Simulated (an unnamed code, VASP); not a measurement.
What PBE and HSE06 cost for SrHfN2

The system is a crystal of composition SrHfN2. A run at the HSE06 level (4 atoms, 6×6×4 k mesh) needed 76 s in the unnamed code, on 2 threads of an Intel Xeon Platinum 8259CL (Cascade Lake).

Cell: 4 atoms, space group P4/mmm, edges of 3.448, 3.448 and 4.801 Å, angles of 90°, 14.27 Å³ per atom. Single points with forces and stress, run with the unnamed code. Settings: no spin polarisation.

Method  Basis        k mesh  Gap (eV)  Pressure (GPa)  Wall time  Hardware                                              Notes
PBE     PAW, 420 eV  6×6×4   none      1.8             2.3 s      4 threads, Arm Neoverse N1                            also fields on a grid
r²SCAN  PAW, 500 eV  8×8×6   none      0.1             11 s       2 threads, Intel Xeon Platinum 8259CL (Cascade Lake)  also bands on a path
HSE06   PAW, 420 eV  6×6×4   none      −0.8            76 s       2 threads, Intel Xeon Platinum 8259CL (Cascade Lake)

No ratio to PBE is drawn for r²SCAN or HSE06, since the runs differ in hardware and settings.

Starting cell: 4 atoms, space group P4/mmm, edges of 3.460, 3.460 and 4.822 Å, angles of 90°, 14.43 Å³ per atom. Relaxation of cell and atoms, run with VASP 6.6.1. Settings: plane waves to 660 eV with PAW (Hf_pv, N, Sr_sv); a 6×6×6 k mesh; no spin polarisation; r²SCAN. Result: relaxed volume 14.25 Å³/atom, no gap.

The HSE06 run was launched with:
    dft run input.yaml --threads 2 --pin off --max-ram 2211MiB --backend cpu --events-out ev --progress --plain --runs-dir out

Times are wall-clock times, each measured once on a shared host, where other jobs can slow it. The times of the unnamed code are those of a development build of December 2026. Results belong to these settings; their convergence is not shown here.
